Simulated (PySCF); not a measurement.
# The cost of calculations on C6H6F3NS

C6H6F3NS (SMILES CCc1ncc(C(F)(F)F)s1) has 17 atoms, and is taken here as neutral and with spin multiplicity 1. An NMR calculation at the CAM-B3LYP/pcSseg-1 level (224 basis functions) needed 64 s in PySCF, on 1 thread of an Intel Xeon 6975P-C (Granite Rapids). Every run below took under five minutes.

Neighbour distances include: C–S 1.73 to 1.76 Å, C–F 1.34 to 1.35 Å, C–N 1.29 to 1.35 Å, C–C 1.37 to 1.53 Å. NMR calculation with field gradients, computed with PySCF 2.14.0 (with in-house routines). Settings: pcSseg-1 (224 functions); density fitting; continuum solvent, dichloromethane. CAM-B3LYP took 64 s on 1 thread of an Intel Xeon 6975P-C (Granite Rapids). Result: mean C shielding 72.5 ppm, mean H shielding 28.60 ppm, HOMO–LUMO gap 8.51 eV.

Another geometry was used too. Neighbour distances include: C–S 1.73 Å, C–F 1.34 Å, C–N 1.29 to 1.36 Å, C–C 1.36 to 1.53 Å. NMR calculation, computed with PySCF 2.14.0 (with in-house routines). Settings: pcSseg-1 (224 functions); density fitting; continuum solvent, acetonitrile. revPBE took 28 s on 1 thread of an Intel Xeon 6975P-C (Granite Rapids). Result: mean C shielding 74.6 ppm, mean H shielding 28.49 ppm, HOMO–LUMO gap 4.35 eV.

Times are wall-clock times, each measured once on a shared host, where other jobs can slow it. The results hold for the settings shown, and need not be converged.
